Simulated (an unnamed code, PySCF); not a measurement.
# Timings for C6H9NO: r²SCAN, CCSD(T) and more

C6H9NO (SMILES CC1CCC(C#N)O1) has 17 atoms, and is taken here as neutral and with spin multiplicity 1. A run at the CCSD(T)/def2-SVP level (157 basis functions) finished in 2.4 min in the unnamed code, on 2 threads of an Intel Xeon at 2.5 GHz (Skylake/Cascade Lake).

Neighbour distances: C–O 1.41 to 1.43 Å, C–N 1.16 Å, C–C 1.48 to 1.56 Å, C–H 1.10 to 1.11 Å. Single points, computed with the unnamed code. Each one ran with 2 threads of an Intel Xeon at 2.5 GHz (Skylake/Cascade Lake).
- MP2 (def2-TZVPP, 374 functions; 8 frozen orbitals): 54 s; energy −363.29648 hartree, correlation energy −1.41524 hartree
- CCSD(T) (def2-SVP, 157 functions; 8 frozen orbitals): 2.4 min; energy −362.73051 hartree, correlation energy −1.25964 hartree

No ratio is drawn from the two times, since the runs differ in settings.

Another geometry was used too. Neighbour distances: C–O 1.41 to 1.42 Å, C–N 1.14 Å, C–C 1.46 to 1.55 Å, C–H 1.09 to 1.10 Å. TDDFT calculation with polarisability and fields on a grid, run with PySCF 2.14.0 (with in-house routines). Settings: def2-SVPD (235 functions); density fitting; PBE0 (6 singlets and 2 triplets). Result: lowest singlet excitation 6.91 eV, HOMO–LUMO gap 8.35 eV.

Another geometry was used too. Neighbour distances: C–O 1.41 to 1.43 Å, C–N 1.14 Å, C–C 1.46 to 1.54 Å, C–H 1.09 to 1.10 Å. Single point, run with the unnamed code. Settings: def2-SVP (157 functions); no search from other starts. r²SCAN-D4 took 6.6 s on 2 threads of an Intel Xeon at 2.5 GHz (Skylake/Cascade Lake). Result: energy −363.52370 hartree, HOMO–LUMO gap 6.39 eV.

The CCSD(T)/def2-SVP run was launched with `dft run input.yaml --threads 2 --pin off --max-ram 5220MiB --events-out events.jsonl --progress --plain --runs-dir runs`.

Times are wall-clock times, each measured once on a shared host, where other jobs can slow it. The times of the unnamed code are those of a development build of December 2026. Unless noted, its times include a search for a lower state from other starts. The results hold for the settings shown, and need not be converged.
